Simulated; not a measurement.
# MoCu4 at 6 levels of theory: results, times and hardware

MoCu4 has 5 atoms, and is taken here with a charge of −1 and with spin multiplicity 4, which need not be its ground state. A run at the MP2/def2-TZVPD level (232 basis functions) needed 32 s, on 4 threads of an Arm Neoverse V2, building on an earlier run. Every run below took under five minutes.

Neighbour distances: Mo–Cu 2.52 to 2.78 Å, Cu–Cu 2.39 to 2.44 Å. Single points, run with an electronic-structure code. Settings: unrestricted; no search from other starts. Each run used 4 threads of an Arm Neoverse V2.

| Method | Basis | Energy (hartree) | Correlation energy (hartree) | Wall time | Notes |
| --- | --- | --- | --- | --- | --- |
| PBE-D4 | def2-TZVPD (232 functions) | −6629.46945 | – | 13 s | core potential; started from an earlier run |
| r²SCAN-D4 | def2-TZVPD (232 functions) | −6630.37467 | – | 60 s | core potential; started from an earlier run |
| HF | STO-3G (99 functions) | −10417.99037 | – | 25 s |  |
| B3LYP-D4 | def2-TZVPD (232 functions) | −6630.59084 | – | 26 s | core potential; started from an earlier run |
| PBE0-D4 | def2-TZVPD (232 functions) | −6629.37259 | – | 40 s | core potential; started from an earlier run |
| MP2 | def2-TZVPD (232 functions) | −6625.38785 | −2.11041 | 32 s | 36 frozen orbitals; core potential; started from an earlier run |

No ratio to PBE-D4/def2-TZVPD is drawn for the higher levels, because of a start from an earlier run. The highest filled level lies above zero in at least one run, where the extra charge is then held only by the finite basis. ⟨S²⟩ of the unrestricted determinant reaches 10.05, against 3.75 for a pure spin state.

The MP2/def2-TZVPD run was launched with `dft run in.yaml --threads 4 --pin off --events-out ev --progress --plain --max-ram 4787MiB`.

Times are wall-clock times, each measured once on a host shared with other jobs, which makes it rough. The program was a development build of December 2026, and later builds may differ in speed. Results belong to these settings; their convergence is not shown here.
